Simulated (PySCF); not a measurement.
# The cost of calculations on CH3B

CH3B (SMILES B[CH-]) has 5 atoms, and is taken here with a charge of −1 and with spin multiplicity 2. A run at the CCSD(T)/jun-cc-pV(T+d)Z level (120 basis functions) needed 1.8 min in PySCF, on 1 thread of an Intel Xeon 6975P-C (Granite Rapids).

Neighbour distances: B–C 1.44 Å, C–H 1.09 Å, B–H 1.24 to 1.25 Å. Single points, computed with PySCF 2.14.0 (with in-house routines). Settings: unrestricted. Each one ran with 1 thread of an Intel Xeon 6975P-C (Granite Rapids).
- HF (jun-cc-pV(T+d)Z, 120 functions; density fitting): 0.54 s; energy −64.21848 hartree
- PBE0-D3(BJ) (ma-def2-TZVP, 88 functions; density fitting): 1.2 s; energy −64.60205 hartree
- MP2 (jun-cc-pV(T+d)Z, 120 functions; 2 frozen orbitals): 3.0 s; energy −64.48274 hartree, correlation energy −0.26424 hartree
- CCSD(T) (jun-cc-pV(T+d)Z, 120 functions; 2 frozen orbitals): 1.8 min; energy −64.52818 hartree, correlation energy −0.30968 hartree

At the same numerical settings on the same kind of machine, CCSD(T)/jun-cc-pV(T+d)Z took about 37 times as long as MP2/jun-cc-pV(T+d)Z. The highest filled level lies above zero in at least one run, where the extra charge is then held only by the finite basis. MP2/jun-cc-pV(T+d)Z gives 85 % of the correlation energy of CCSD(T)/jun-cc-pV(T+d)Z. The T1 diagnostic reaches 0.054, so coupled cluster is less dependable here than usual.

Times are wall-clock times, each measured once on a shared host, where other jobs can slow it. Results belong to these settings; their convergence is not shown here.
